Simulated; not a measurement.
# SbBr3: results and run times by method

The system is a crystal of composition SbBr3. A run at the HSE06 level (16 atoms, 2×2×2 k mesh) finished in 2.0 min, on one NVIDIA H100 GPU and 2 threads of an AMD EPYC 7R13 (Zen 3). Every run below took under five minutes.

Cell: 16 atoms, space group Pnma, edges of 8.122, 9.770 and 6.698 Å, angles of 90°, 33.22 Å³ per atom. Single points with forces, stress and bands on a path, computed with an electronic-structure code. Settings: no spin polarisation. Each one ran with one NVIDIA H100 GPU and 2 threads of an AMD EPYC 7R13 (Zen 3).
- PBE (plane waves to 420 eV with PAW; 4×4×4 mesh): 47 s; gap 2.90 eV, pressure 1.9 GPa, largest force 0.285 eV/Å
- r²SCAN (plane waves to 500 eV with PAW; 4×4×4 mesh): 21 s; gap 3.28 eV, pressure 0.7 GPa, largest force 0.041 eV/Å
- HSE06 (plane waves to 420 eV with PAW; 2×2×2 mesh; also fields on a grid): 2.0 min; gap 3.79 eV, pressure 0.7 GPa, largest force 0.226 eV/Å
- PBE0 (plane waves to 420 eV with PAW; 2×2×2 mesh): 64 s; gap 4.49 eV, pressure 0.6 GPa, largest force 0.242 eV/Å

No ratio to PBE is drawn for r²SCAN, HSE06 or PBE0, since the runs differ in settings.

Starting cell: 16 atoms, space group Pnma, edges of 8.075, 9.623 and 6.731 Å, angles of 90°, 32.69 Å³ per atom. Relaxation of cell and atoms, computed with an electronic-structure code. Further output: fields on a grid. Settings: plane waves to 500 eV with PAW; a 4×4×4 k mesh; no spin polarisation. r²SCAN+rVV10 took 2.6 min on one NVIDIA H100 GPU and 2 threads of an AMD EPYC 7R13 (Zen 3). Result: relaxed volume 33.22 Å³/atom, gap 3.26 eV.

Each time is the wall time of a single run on a host shared with other jobs, which makes it rough. Other jobs may have used the GPU too. The times of the program are those of a development build of December 2026. Gaps are read on the k mesh, which can miss the band edges. Results belong to these settings; their convergence is not shown here.
